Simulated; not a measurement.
# How long does HSE06 take for Ga4Sb3As?

The system is a crystal of composition Ga4Sb3As. A run at the HSE06 level (8 atoms, 4×4×2 k mesh) took 86 s, on one NVIDIA H100 GPU and 2 threads of an AMD EPYC 7R13 (Zen 3).

Cell: 8 atoms, space group Cm, edges of 8.185, 8.185 and 7.343 Å, angles of 116.7°, 116.7° and 30.1°, 27.29 Å³ per atom. Single points with forces, stress and bands on a path, run with an electronic-structure code. Settings: no spin polarisation.
- PBE (plane waves to 420 eV with PAW; 6×6×4 mesh): 49 s on 2 threads of an AMD EPYC 7R13 (Zen 3); no gap, pressure 2.1 GPa, largest force 0.036 eV/Å
- r²SCAN (plane waves to 500 eV with PAW; 6×6×4 mesh; also fields on a grid): 73 s on 2 threads of an AMD EPYC 7R13 (Zen 3); gap 0.01 eV, pressure 0.0 GPa, largest force 0.001 eV/Å
- HSE06 (plane waves to 420 eV with PAW; 4×4×2 mesh): 86 s on one NVIDIA H100 GPU and 2 threads of an AMD EPYC 7R13 (Zen 3); gap 0.20 eV, pressure 0.2 GPa, largest force 0.064 eV/Å

No ratio to PBE is drawn for r²SCAN or HSE06, since the runs differ in hardware or settings. A busy host probably lengthened the runs of PBE, r²SCAN and HSE06.

Starting cell: 8 atoms, space group Cm, edges of 7.465, 7.465 and 7.467 Å, angles of 99.7°, 99.7° and 33.6°, 28.37 Å³ per atom. Relaxation of cell and atoms, run with an electronic-structure code. Settings: plane waves to 500 eV with PAW; a 6×6×4 k mesh; no spin polarisation. r²SCAN took 2.6 min on 4 threads of an Arm Neoverse V2. Result: relaxed volume 27.25 Å³/atom, gap 0.08 eV.

The r²SCAN (relaxation) run was launched with `dft run input.yaml --threads 4 --pin off --max-ram 6451MiB --backend cpu --events-out ev --progress --plain --runs-dir out`.

Each time is the wall time of a single run on a shared host, where other jobs can slow it. Other jobs may have used the GPU too. The times of the program are those of a development build of December 2026. Gaps are read on the k mesh, which can miss the band edges. The results hold for the settings shown, and need not be converged.
